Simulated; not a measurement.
# SiS2: results and run times by method

SiS2 has 3 atoms, and is taken here with a charge of −1 and with spin multiplicity 2. A run at the CCSD(T)/def2-TZVPPD level (150 basis functions) took 8.5 s, on 4 threads of an Arm Neoverse V1, building on an earlier run. Every run below took under ten seconds.

Neighbour distances: Si–S 2.03 Å. Single points, computed with an electronic-structure code. Settings: unrestricted; no search from other starts. Each one ran with 4 threads of an Arm Neoverse V1.

| Method | Basis | Energy (hartree) | Correlation energy (hartree) | Wall time | Notes |
| --- | --- | --- | --- | --- | --- |
| PBE-D4 | def2-TZVPD (135 functions) | −1085.54963 | – | 1.5 s | started from an earlier run |
| r²SCAN-D4 | def2-TZVPD (135 functions) | −1085.95111 | – | 3.7 s | started from an earlier run; also forces |
| HF | STO-3G (27 functions) | −1071.76481 | – | 0.10 s |  |
| CAM-B3LYP-D4 | def2-TZVPD (135 functions) | −1086.05063 | – | 2.7 s | started from an earlier run |
| PBE0-D4 | def2-TZVPD (135 functions) | −1085.63102 | – | 2.0 s | started from an earlier run |
| ωB97M-V | def2-TZVPD (135 functions) | −1085.96529 | – | 6.0 s | started from an earlier run |
| MP2 | def2-TZVPD (135 functions) | −1084.56366 | −0.43693 | 1.4 s | 15 frozen orbitals; started from an earlier run |
| RPA@PBE | def2-TZVPD (135 functions) | −1084.82568 | −0.74360 | 2.2 s | 15 frozen orbitals; started from an earlier run |
| CCSD(T) | def2-TZVPPD (150 functions) | −1084.63032 | −0.50346 | 8.5 s | 15 frozen orbitals; started from an earlier run |

No ratio to PBE-D4/def2-TZVPD is drawn for the higher levels, because of different settings or a start from an earlier run. The highest filled level lies above zero in at least one run, where the extra charge is then held only by the finite basis.

The CCSD(T)/def2-TZVPPD run was launched with `dft run in.yaml --threads 4 --pin off --events-out ev --progress --plain --max-ram 3916MiB`.

Times are wall-clock times, each measured once on a host shared with other jobs, which makes it rough. The program was a development build of December 2026, and later builds may differ in speed. Results belong to these settings; their convergence is not shown here.
